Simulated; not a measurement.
# The cost of calculations on C2H4ClI

C2H4ClI has 8 atoms, and is taken here as neutral and with spin multiplicity 1. A run at the CCSD(T)/def2-TZVPP level (210 basis functions) needed 78 s, on 4 threads of a virtual AMD Turin. Every run below took under five minutes.

Neighbour distances: C–Cl 1.66 Å, C–C 1.41 Å, C–H 1.08 to 1.19 Å. No bond of normal length joins I and C2H4Cl, which come within 2.24 Å. The geometry comes from a search for a transition state. Single points, run with an electronic-structure code. Settings: core potential. Hardware for each run: 4 threads of a virtual AMD Turin.

| Method | Basis | Energy (hartree) | Correlation energy (hartree) | HOMO–LUMO gap (eV) | Wall time | Notes |
| --- | --- | --- | --- | --- | --- | --- |
| LDA | def2-TZVPP (210 functions) | −833.86019 | – | – | 2.0 s |  |
| PBE-D4 | def2-TZVPP (210 functions) | −836.20458 | – | – | 2.3 s |  |
| B97M-V | def2-TZVPP (210 functions) | −836.36541 | – | – | 6.5 s |  |
| r²SCAN-D4 | def2-TZVPP (210 functions) | −836.53997 | – | – | 4.2 s |  |
| B3LYP-D4 | def2-TZVPP (210 functions) | −836.62441 | – | – | 2.2 s |  |
| PBE0-D4 | def2-TZVPP (210 functions) | −836.26558 | – | 2.26 | 2.4 s |  |
| ωB97M-V | def2-TZVPP (210 functions) | −836.40070 | – | – | 5.0 s |  |
| PBE-QIDH | def2-TZVPP (210 functions) | −836.00249 | – | – | 4.1 s | 11 frozen orbitals |
| MP2 | def2-QZVPP (386 functions) | −835.43591 | −1.24664 | – | 16 s | 11 frozen orbitals |
| RPA@PBE | def2-TZVPP (210 functions) | −835.64894 | −1.53654 | – | 6.0 s | 11 frozen orbitals |
| CCSD(T) | def2-TZVPP (210 functions) | −835.25347 | −1.08183 | – | 78 s | 11 frozen orbitals |

At the same numerical settings on the same kind of machine, PBE-QIDH/def2-TZVPP took about 1.8 times as long as PBE-D4/def2-TZVPP, RPA@PBE/def2-TZVPP about 2.6 times and CCSD(T)/def2-TZVPP about 34 times. No ratio to PBE-D4/def2-TZVPP is drawn for MP2/def2-QZVPP, since the runs differ in settings.

The CCSD(T)/def2-TZVPP run was launched with `dft run in.yaml --threads 4 --pin off --events-out ev --progress --plain --max-ram 9574MiB`.

Each time is the wall time of a single run on a shared host, where other jobs can slow it. The times of the program are those of a development build of December 2026. Unless noted, its times include a search for a lower state from other starts. The results hold for the settings shown, and need not be converged.
